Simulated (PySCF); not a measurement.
# C4H5FNS at 2 levels of theory: results, times and hardware

C4H5FNS (SMILES CC(F)([S-])CC#N) has 12 atoms, and is taken here with a charge of −1 and with spin multiplicity 1. An NMR calculation at the PBE0/pcSseg-1 level (151 basis functions) finished in 20 s in PySCF, on 1 thread of an Intel Xeon Platinum 8375C (Ice Lake).

Neighbour distances include: C–S 1.77 Å, C–F 1.43 Å, C–N 1.15 Å, C–C 1.43 to 1.56 Å. NMR calculation, computed with PySCF 2.14.0 (with in-house routines). Settings: pcSseg-1 (151 functions); density fitting. PBE0 took 20 s on 1 thread of an Intel Xeon Platinum 8375C (Ice Lake). Result: mean C shielding 106.6 ppm, mean H shielding 29.34 ppm, HOMO–LUMO gap 5.05 eV.

The geometry is the same as above. Single point, run with PySCF 2.14.0 (with in-house routines). Settings: ma-def2-SVP (155 functions); density fitting. M06-2X took 27 s on 1 thread of an Intel Xeon Platinum 8375C (Ice Lake). Result: energy −707.78574 hartree, HOMO–LUMO gap 5.49 eV.

Each time is the wall time of a single run on a host shared with other jobs, which makes it rough. The results hold for the settings shown, and need not be converged.
